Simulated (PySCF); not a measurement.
# CH7NO2Si2 at 5 levels of theory: results, times and hardware

CH7NO2Si2 (SMILES N[SiH](C=O)O[SiH3]) has 13 atoms, and is taken here as neutral and with spin multiplicity 1. An NMR calculation at the B3LYP/pcSseg-1 level (151 basis functions) took 15 s in PySCF, on 1 thread of an Arm Neoverse V1. Every run below took under a minute.

Neighbour distances include: Si–O 1.66 Å, Si–N 1.70 Å, Si–C 1.93 Å, C–O 1.21 Å. NMR calculations, computed with PySCF 2.14.0 (with in-house routines). Settings: pcSseg-1 (151 functions); density fitting. Hardware for each run: 1 thread of an Arm Neoverse V1.
- KT2: 24 s; mean C shielding −37.1 ppm, mean H shielding 26.15 ppm, HOMO–LUMO gap 3.02 eV
- PBE: 23 s; mean C shielding −59.9 ppm, mean H shielding 26.08 ppm, HOMO–LUMO gap 2.79 eV
- B3LYP: 15 s; mean C shielding −62.1 ppm, mean H shielding 26.49 ppm, HOMO–LUMO gap 4.98 eV
- PBE0: 15 s; mean C shielding −57.5 ppm, mean H shielding 26.30 ppm, HOMO–LUMO gap 5.44 eV
- ωB97X-D: 21 s; mean C shielding −58.2 ppm, mean H shielding 26.49 ppm, HOMO–LUMO gap 9.24 eV

On like hardware and at like settings, PBE0 took about 0.66 times as long as PBE. A ratio under one can come from fewer iterations or a quieter host.

Times are wall-clock times, each measured once on a shared host, where other jobs can slow it. The results hold for the settings shown, and need not be converged.
